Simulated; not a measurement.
What PBE and CCSD(T) cost for GaH2Se

GaH2Se has 4 atoms, and is taken here as neutral and with spin multiplicity 2. A run at the CCSD(T)/def2-TZVPP level (124 basis functions) finished in 54 s, on 2 threads of an Arm Neoverse V1. Every run below took under a minute.

Neighbour distances: Ga–Se 2.35 Å, Se–H 1.47 Å, Ga–H 1.60 Å. Single points, run with an electronic-structure code. Settings: def2-TZVPP (124 functions); unrestricted. Each one ran with 2 threads of an Arm Neoverse V1.

Method     Energy (hartree)  Correlation energy (hartree)  Wall time  Notes
PBE-D4     −4326.95187       –                             2.1 s
r²SCAN-D4  −4327.58339       –                             5.5 s
B3LYP-D4   −4327.69828       –                             3.0 s
PBE0-D4    −4327.06809       –                             2.9 s
ωB97M-V    −4327.35619       –                             12 s
CCSD(T)    −4324.77566       −0.50934                      54 s       18 frozen orbitals

No ratio to PBE-D4 is drawn for the higher levels, because of different settings or searches for a lower state.

The CCSD(T) run was launched with:
    dft run in.yaml --threads 2 --pin off --events-out ev --progress --plain --max-ram 4352MiB

Times are wall-clock times, each measured once on a host shared with other jobs, which makes it rough. The times of the program are those of a development build of December 2026. Unless noted, its times include a search for a lower state from other starts. The results hold for the settings shown, and need not be converged.
